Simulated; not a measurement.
# NaTlCl2 at 2 levels of theory: results, times and hardware

The system is a crystal of composition NaTlCl2. A run at the r²SCAN level (4 atoms, 6×6×4 k mesh) took 33 s, on 1 thread of an Arm Neoverse N1, building on an earlier run.

Cell: 4 atoms, space group Pmmm, edges of 3.844, 4.149 and 7.607 Å, angles of 90°, 30.33 Å³ per atom. Single points, run with an electronic-structure code. Settings: a 6×6×4 k mesh; no spin polarisation. Hardware for each run: 1 thread of an Arm Neoverse N1.
- PBE (plane waves to 420 eV with PAW; also forces, stress, bands on a path, DOS, Bader charges, populations and fields on a grid): 85 s; gap 3.31 eV, pressure 0.0 GPa, largest force 0.007 eV/Å
- r²SCAN (plane waves to 500 eV with PAW; started from an earlier run; also analysis of states): 33 s; gap 3.75 eV

No ratio is drawn from the two times, since the runs differ in settings.

The r²SCAN run was launched with `dft run input.yaml --threads 1 --pin off --max-ram 2560MiB --backend cpu --events-out ev --progress --plain --runs-dir out`.

Each time is the wall time of a single run on a shared host, where other jobs can slow it. The times of the program are those of a development build of December 2026. Gaps are read on the k mesh, which can miss the band edges. Results belong to these settings; their convergence is not shown here.
